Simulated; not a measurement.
# What PBE and PBE0 cost for Ga4H4O8

Ga4H4O8 has 16 atoms, and is taken here as neutral and with spin multiplicity 1. A run at the PBE0-D4/def2-TZVP level (464 basis functions) took 89 s, on 4 threads of an Arm Neoverse N1, building on an earlier run. Every run below took under five minutes.

Neighbour distances include: Ga–Ga 2.87 to 2.97 Å, Ga–O 1.78 to 2.00 Å, O–O 1.47 to 1.48 Å, Ga–H 1.55 to 1.56 Å. Single points, run with an electronic-structure code. Settings: def2-TZVP (464 functions); no search from other starts; started from an earlier run. Hardware for each run: 4 threads of an Arm Neoverse N1.
- PBE-D4 (also forces): 29 s; energy −8302.26960 hartree, HOMO–LUMO gap 2.73 eV, dipole 3.15 D
- r²SCAN-D4: 51 s; energy −8303.71270 hartree, HOMO–LUMO gap 3.29 eV
- PBE0-D4: 89 s; energy −8302.37985 hartree, HOMO–LUMO gap 5.27 eV

No ratio to PBE-D4 is drawn for r²SCAN-D4 or PBE0-D4, since the runs differ in settings.

The PBE0-D4 run was launched with `dft run in.yaml --threads 4 --pin off --events-out ev --progress --plain --max-ram 6963MiB`.

Times are wall-clock times, each measured once on a shared host, where other jobs can slow it. The times of the program are those of a development build of December 2026. The results hold for the settings shown, and need not be converged.
